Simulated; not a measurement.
# Timings for Hf3TiGe8: PBEsol and r²SCAN

The system is a crystal of composition Hf3TiGe8. A relaxation of cell and atoms at the r²SCAN level (12 atoms, 8×6×6 k mesh) finished in 10 min, on 2 threads of an Intel Xeon Platinum 8488C (Sapphire Rapids).

Starting cell: 12 atoms, space group C222, edges of 5.166, 6.308 and 6.308 Å, angles of 91°, 90° and 90°, 17.13 Å³ per atom. Relaxation of cell and atoms, run with an electronic-structure code. Further output: fields on a grid. Settings: plane waves to 500 eV with PAW; an 8×6×6 k mesh; no spin polarisation. r²SCAN took 10 min on 2 threads of an Intel Xeon Platinum 8488C (Sapphire Rapids). Result: relaxed volume 17.19 Å³/atom, no gap.

Starting cell: 12 atoms, space group C222, edges of 5.128, 6.266 and 6.266 Å, angles of 91.5°, 90° and 90°, 16.78 Å³ per atom. Relaxation of cell and atoms, run with an electronic-structure code. Settings: plane waves to 420 eV with PAW; an 8×6×6 k mesh; no spin polarisation. PBEsol took 12 min on 2 threads of an Arm Neoverse V1. Result: relaxed volume 16.83 Å³/atom, no gap.

The r²SCAN run was launched with `dft run input.yaml --threads 2 --pin off --max-ram 5120MiB --backend cpu --events-out ev --progress --plain --runs-dir out`.

Each time is the wall time of a single run on a host shared with other jobs, which makes it rough. The program was a development build of December 2026, and later builds may differ in speed. The results hold for the settings shown, and need not be converged.
